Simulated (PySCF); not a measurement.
# The cost of calculations on C2H4CuF2O

C2H4CuF2O has 10 atoms, and is taken here with a charge of +1 and with spin multiplicity 1. A run at the ωB97X-D3(BJ)/def2-TZVP level (224 basis functions) finished in 19 s in PySCF, on 1 thread of an Arm Neoverse V1. Every run below took under a minute.

Neighbour distances include: Cu–F 2.16 to 2.19 Å, C–F 1.38 to 1.40 Å, C–O 1.38 Å, C–C 1.50 Å. Single points, computed with PySCF 2.14.0 (with in-house routines). Settings: density fitting. Each run used 1 thread of an Arm Neoverse V1.
- r²SCAN-D3(BJ) (def2-SV(P), 102 functions): 16 s; energy −1993.05643 hartree, HOMO–LUMO gap 2.71 eV
- ωB97X-D3(BJ) (def2-TZVP, 224 functions): 19 s; energy −1993.95322 hartree, HOMO–LUMO gap 9.31 eV

No cost ratio is given, since the runs differ in settings.

Times are wall-clock times, each measured once on a host shared with other jobs, which makes it rough. Results belong to these settings; their convergence is not shown here.
